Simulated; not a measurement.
# Timings for C24H14S2: PBE and PBE0

C24H14S2 has 40 atoms, and is taken here with a charge of −1 and with spin multiplicity 2. A run at the PBE0-D4/def2-TZVP level (902 basis functions) finished in 18 s, on one NVIDIA H100 GPU and 2 threads of an AMD EPYC 7R13 (Zen 3). Every run below took under a minute.

Neighbour distances: C–S 1.68 to 1.77 Å, C–C 1.23 to 1.42 Å, S–H 1.35 to 1.36 Å, C–H 1.09 Å. Single points, run with an electronic-structure code. Settings: def2-TZVP (902 functions); unrestricted; no search from other starts; density fitting. Each one ran with one NVIDIA H100 GPU and 2 threads of an AMD EPYC 7R13 (Zen 3).
- PBE-D4 (started from an earlier run): 12 s; energy −1718.15033 hartree
- PBE0-D4: 18 s; energy −1718.25714 hartree

No cost ratio is given, since the runs differ in settings. The highest filled level lies above zero in at least one run, where the extra charge is then held only by the finite basis.

The PBE0-D4 run was launched with `dft run in.yaml --threads 2 --pin off --events-out ev --progress --plain --max-ram 32768MiB --backend cuda --devices 0, --max-vram 18GiB`.

Each time is the wall time of a single run on a shared host, where other jobs can slow it. Other jobs may have used the GPU too. The program was a development build of December 2026, and later builds may differ in speed. The results hold for the settings shown, and need not be converged.
